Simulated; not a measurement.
# CH7BN2: results and run times by method

CH7BN2 has 11 atoms, and is taken here with a charge of +1 and with spin multiplicity 2. A run at the CCSD(T)/def2-TZVPP level (222 basis functions) took 8.5 s, on one NVIDIA H100 GPU and 2 threads of an AMD EPYC 7R13 (Zen 3).

Neighbour distances: B–N 1.42 Å, B–C 1.58 Å, N–H 1.00 Å, C–H 1.09 to 1.10 Å. Single points, computed with an electronic-structure code. Settings: unrestricted.

| Method | Basis | Energy (hartree) | Correlation energy (hartree) | Wall time | Hardware | Notes |
| --- | --- | --- | --- | --- | --- | --- |
| PBE-D4 | def2-TZVPP (222 functions) | −176.28902 | – | 10 s | 2 threads, AMD EPYC 7R13 (Zen 3) |  |
| r²SCAN-D4 | def2-TZVPP (222 functions) | −176.41756 | – | 14 s | 2 threads, AMD EPYC 7R13 (Zen 3) |  |
| B3LYP-D4 | def2-TZVPP (222 functions) | −176.53788 | – | 6.0 s | 2 threads, AMD EPYC 7R13 (Zen 3) |  |
| PBE0-D4 | def2-TZVPP (222 functions) | −176.30626 | – | 4.8 s | 2 threads, AMD EPYC 7R13 (Zen 3) |  |
| ωB97M-V | def2-TZVPP (222 functions) | −176.42398 | – | 14 s | 2 threads, AMD EPYC 7R13 (Zen 3) |  |
| B2PLYP | def2-TZVPP (222 functions) | −176.36001 | – | 11 s | 2 threads, AMD EPYC 7R13 (Zen 3) | 4 frozen orbitals |
| MP2 | def2-QZVPP (438 functions) | −176.11455 | −0.70689 | 9.5 s | 1 × NVIDIA H100 + 2 threads, AMD EPYC 7R13 (Zen 3) | 4 frozen orbitals |
| CCSD(T) | def2-TZVPP (222 functions) | −176.13672 | −0.73737 | 8.5 s | 1 × NVIDIA H100 + 2 threads, AMD EPYC 7R13 (Zen 3) | 4 frozen orbitals |

No ratio to PBE-D4/def2-TZVPP is drawn for the higher levels, because of different hardware or settings or searches for a lower state.

The CCSD(T)/def2-TZVPP run was launched with `dft run in.yaml --threads 2 --pin off --events-out ev --progress --plain --max-ram 22528MiB --backend cuda --devices 0, --max-vram 18GiB`.

Each time is the wall time of a single run on a host shared with other jobs, which makes it rough. Other jobs may have used the GPU too. The times of the program are those of a development build of December 2026. Unless noted, its times include a search for a lower state from other starts. Results belong to these settings; their convergence is not shown here.
